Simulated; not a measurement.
# P3H at 10 levels of theory: results, times and hardware

P3H has 4 atoms, and is taken here as neutral and with spin multiplicity 5, which need not be its ground state. A run at the BCCD(T)/6-31G* level (59 basis functions) finished in 35 s, on 1 thread of an Arm Neoverse V1.

Neighbour distances: P–P 2.05 to 2.10 Å, P–H 1.43 Å. Single points, run with an electronic-structure code. Each one ran with 1 thread of an Arm Neoverse V1.

| Method | Basis | Energy (hartree) | Correlation energy (hartree) | Wall time | Notes |
| --- | --- | --- | --- | --- | --- |
| BLYP | cc-pVDZ (59 functions) | −1024.50521 | – | 6.0 s | unrestricted |
| PBE | cc-pVDZ (59 functions) | −1024.04086 | – | 6.0 s | unrestricted |
| r²SCAN | cc-pVDZ (59 functions) | −1024.43730 | – | 15 s | unrestricted |
| HF | cc-pVDZ (59 functions) | −1022.70188 | – | 2.8 s | unrestricted |
| B3LYP | cc-pVDZ (59 functions) | −1024.55761 | – | 8.5 s | unrestricted |
| PBE0 | cc-pVDZ (59 functions) | −1024.12505 | – | 5.5 s | unrestricted |
| ωB97M-V | cc-pVDZ (59 functions) | −1024.43437 | – | 31 s | unrestricted |
| B2PLYP | cc-pVDZ (59 functions) | −1024.10683 | – | 16 s | 15 frozen orbitals; unrestricted |
| RPA@PBE | cc-pVDZ (59 functions) | −1023.18303 | −0.53266 | 11 s | 15 frozen orbitals; unrestricted |
| BCCD(T) | 6-31G* (59 functions) | −1022.93314 | −0.30436 | 35 s | 15 frozen orbitals; restricted open-shell; no search from other starts; also forces |

No ratio to PBE/cc-pVDZ is drawn for the higher levels, because of different settings or searches for a lower state.

The BCCD(T)/6-31G* run was launched with `dft run in.yaml --threads 1 --pin off --events-out ev --progress --plain --max-ram 2393MiB`.

Each time is the wall time of a single run on a host shared with other jobs, which makes it rough. The times of the program are those of a development build of December 2026. Unless noted, its times include a search for a lower state from other starts. The results hold for the settings shown, and need not be converged.
